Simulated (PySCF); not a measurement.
# C6H9NO: results and run times by method

C6H9NO (SMILES O=CC1CC=NCC1) has 17 atoms, and is taken here as neutral and with spin multiplicity 1. An NMR calculation at the PBE0/pcSseg-1 level (181 basis functions) took 23 s in PySCF, on 1 thread of an Arm Neoverse V2.

Neighbour distances: C–O 1.20 Å, C–N 1.25 to 1.44 Å, C–C 1.50 to 1.53 Å, C–H 1.08 to 1.11 Å. NMR calculations, run with PySCF 2.14.0 (with in-house routines). Settings: density fitting. Each run used 1 thread of an Arm Neoverse V2.
- B97-D (6-31G*, 130 functions): 22 s; mean C shielding 112.5 ppm, mean H shielding 28.42 ppm, HOMO–LUMO gap 3.50 eV
- OPBE (cc-pVDZ, 157 functions): 29 s; mean C shielding 115.7 ppm, mean H shielding 27.59 ppm, HOMO–LUMO gap 3.48 eV
- PBE0 (pcSseg-1, 181 functions; also field gradients): 23 s; mean C shielding 99.7 ppm, mean H shielding 27.65 ppm, HOMO–LUMO gap 5.96 eV

No ratio to B97-D/6-31G* is drawn for PBE0/pcSseg-1, since the runs differ in settings.

Each time is the wall time of a single run on a host shared with other jobs, which makes it rough. The results hold for the settings shown, and need not be converged.
